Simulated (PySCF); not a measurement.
# What OLYP and PBE0 cost for C3H10Ge2O

C3H10Ge2O (SMILES [GeH3][O][GeH2][CH]1CC1) has 16 atoms, and is taken here as neutral and with spin multiplicity 1. An NMR calculation at the PBE0/pcSseg-1 level (200 basis functions) finished in 44 s in PySCF, on 1 thread of an Arm Neoverse V2.

Neighbour distances include: Ge–O 1.73 to 1.75 Å, Ge–C 1.96 Å, C–C 1.49 to 1.50 Å, Ge–H 1.50 to 1.51 Å. NMR calculations, run with PySCF 2.14.0 (with in-house routines). Settings: density fitting. Each run used 1 thread of an Arm Neoverse V2.

| Method | Basis | Mean C shielding (ppm) | Mean H shielding (ppm) | HOMO–LUMO gap (eV) | Wall time | Notes |
| --- | --- | --- | --- | --- | --- | --- |
| OLYP | 3-21G (100 functions) | 201.0 | 30.16 | 5.83 | 15 s |  |
| PBE0 | pcSseg-1 (200 functions) | 184.5 | 28.89 | 8.04 | 44 s | also field gradients and fields on a grid |

No ratio is drawn from the two times, since the runs differ in settings.

Times are wall-clock times, each measured once on a shared host, where other jobs can slow it. Results belong to these settings; their convergence is not shown here.
